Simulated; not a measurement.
The cost of calculations on CH2O2S

CH2O2S has 6 atoms, and is taken here with a charge of +1 and with spin multiplicity 2. A run at the CCSD(T)/def2-TZVPP level (163 basis functions) needed 56 s, on 2 threads of an Intel Xeon Platinum 8581C (Emerald Rapids).

Neighbour distances: C–S 1.63 Å, C–O 1.32 to 1.34 Å, O–H 0.97 Å. Single points, run with an electronic-structure code. Settings: unrestricted. Hardware for each run: 2 threads of an Intel Xeon Platinum 8581C (Emerald Rapids).

Method     Basis                       Energy (hartree)  Correlation energy (hartree)  Wall time  Notes
PBE-D4     def2-TZVPP (163 functions)  −587.34508        –                             2.5 s
r²SCAN-D4  def2-TZVPP (163 functions)  −587.59097        –                             4.6 s
B3LYP-D4   def2-TZVPP (163 functions)  −587.72726        –                             3.1 s
PBE0-D4    def2-TZVPP (163 functions)  −587.36869        –                             3.1 s
ωB97M-V    def2-TZVPP (163 functions)  −587.63012        –                             15 s
B2PLYP     def2-TZVPP (163 functions)  −587.45234        –                             7.0 s      8 frozen orbitals
MP2        def2-QZVPP (301 functions)  −586.91733        −0.81435                      28 s       8 frozen orbitals
CCSD(T)    def2-TZVPP (163 functions)  −586.89412        −0.81069                      56 s       8 frozen orbitals

No ratio to PBE-D4/def2-TZVPP is drawn for the higher levels, because of different settings or searches for a lower state.

The CCSD(T)/def2-TZVPP run was launched with:
    dft run in.yaml --threads 2 --pin off --events-out ev --progress --plain --max-ram 4352MiB

Times are wall-clock times, each measured once on a shared host, where other jobs can slow it. The program was a development build of December 2026, and later builds may differ in speed. Unless noted, its times include a search for a lower state from other starts. The results hold for the settings shown, and need not be converged.
